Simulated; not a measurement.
# C4H4FNO2 at 3 levels of theory: results, times and hardware

C4H4FNO2 (SMILES COc1ocnc1F) has 12 atoms, and is taken here as neutral and with spin multiplicity 1. A run at the CCSD(T)/def2-SVP level (132 basis functions) needed 53 s, on 2 threads of an Arm Neoverse V2. Every run below took under a minute.

Neighbour distances include: C–F 1.33 Å, C–O 1.33 to 1.42 Å, C–N 1.29 to 1.36 Å, C–C 1.37 Å. Single points, run with an electronic-structure code. Hardware for each run: 2 threads of an Arm Neoverse V2.

| Method | Basis | Energy (hartree) | Correlation energy (hartree) | Wall time | Notes |
| --- | --- | --- | --- | --- | --- |
| MP2 | def2-TZVPP (304 functions) | −459.08105 | −1.54007 | 16 s | 8 frozen orbitals |
| CCSD(T) | def2-SVP (132 functions) | −458.29971 | −1.30218 | 53 s | 8 frozen orbitals |

No ratio is drawn from the two times, since the runs differ in settings.

Neighbour distances include: C–F 1.33 Å, C–O 1.33 to 1.42 Å, C–N 1.29 to 1.36 Å, C–C 1.37 Å. Single point, run with an electronic-structure code. Settings: def2-SVP (132 functions); no search from other starts. r²SCAN-D4 took 3.3 s on 2 threads of an Arm Neoverse V2. Result: energy −459.24549 hartree, HOMO–LUMO gap 4.52 eV.

The CCSD(T)/def2-SVP run was launched with `dft run input.yaml --threads 2 --pin off --max-ram 5220MiB --events-out events.jsonl --progress --plain --runs-dir runs`.

Times are wall-clock times, each measured once on a shared host, where other jobs can slow it. The times of the program are those of a development build of December 2026. Unless noted, its times include a search for a lower state from other starts. The results hold for the settings shown, and need not be converged.
